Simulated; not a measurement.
Ni20Se2: results and run times by method

The system is a slab of composition Ni20Se2. A run at the r²SCAN level (22 atoms, 5×7×1 k mesh) needed 42 s, on one NVIDIA H100 GPU and 2 threads of an AMD EPYC 7R13 (Zen 3). Every run below took under a minute.

Cell: 22 atoms, edges of 7.040, 4.978 and 21.478 Å, angles of 90°. Single points with forces, run with an electronic-structure code. Settings: a 5×7×1 k mesh; spin-polarised. Hardware for each run: one NVIDIA H100 GPU and 2 threads of an AMD EPYC 7R13 (Zen 3).

Method  Basis        Gap (eV)  Largest force (eV/Å)  Net moment (μB)  Wall time
PBE     PAW, 420 eV  none      0.792                 12.66            25 s
RPBE    PAW, 420 eV  none      0.853                 13.19            27 s
r²SCAN  PAW, 500 eV  none      0.770                 15.50            42 s

No ratio to PBE is drawn for r²SCAN, since the runs differ in settings. The forces show that the atoms are well away from equilibrium.

Times are wall-clock times, each measured once on a shared host, where other jobs can slow it. Other jobs may have used the GPU too. The program was a development build of December 2026, and later builds may differ in speed. The results hold for the settings shown, and need not be converged.
